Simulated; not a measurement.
Timings for GeSiNH8: r²SCAN, CCSD(T) and more

GeSiNH8 (SMILES [SiH3][NH2+][GeH3]) has 11 atoms, and is taken here with a charge of +1 and with spin multiplicity 1. A run at the CCSD(T)/def2-TZVP level (164 basis functions) needed 74 s, on 2 threads of an Intel Xeon at 2.5 GHz (Skylake/Cascade Lake). Every run below took under five minutes.

Neighbour distances include: Ge–N 2.00 Å, Si–N 1.88 Å, Ge–H 1.52 Å, Si–H 1.48 Å. Single points, computed with an electronic-structure code. Each one ran with 2 threads of an Intel Xeon at 2.5 GHz (Skylake/Cascade Lake).

Method   Basis                       Energy (hartree)  Correlation energy (hartree)  HOMO–LUMO gap (eV)  Wall time  Notes
PBE0     def2-TZVPD (206 functions)  −2425.40352       –                             8.90                19 s       also forces
CCSD(T)  def2-TZVP (164 functions)   −2423.88586       −0.64544                      –                   74 s       15 frozen orbitals

No ratio is drawn from the two times, since the runs differ in settings.

Another geometry was used too. Neighbour distances include: Ge–N 1.99 Å, Si–N 1.89 Å, Ge–H 1.49 Å, Si–H 1.46 Å. Single point, computed with an electronic-structure code. Settings: def2-SVP (104 functions); no search from other starts. r²SCAN-D4 took 7.6 s on 2 threads of an Intel Xeon at 2.5 GHz (Skylake/Cascade Lake). Result: energy −2425.35902 hartree.

The CCSD(T)/def2-TZVP run was launched with:
    dft run input.yaml --threads 2 --pin off --max-ram 4350MiB --events-out events.jsonl --progress --plain --runs-dir runs

Each time is the wall time of a single run on a host shared with other jobs, which makes it rough. The times of the program are those of a development build of December 2026. Unless noted, its times include a search for a lower state from other starts. Results belong to these settings; their convergence is not shown here.
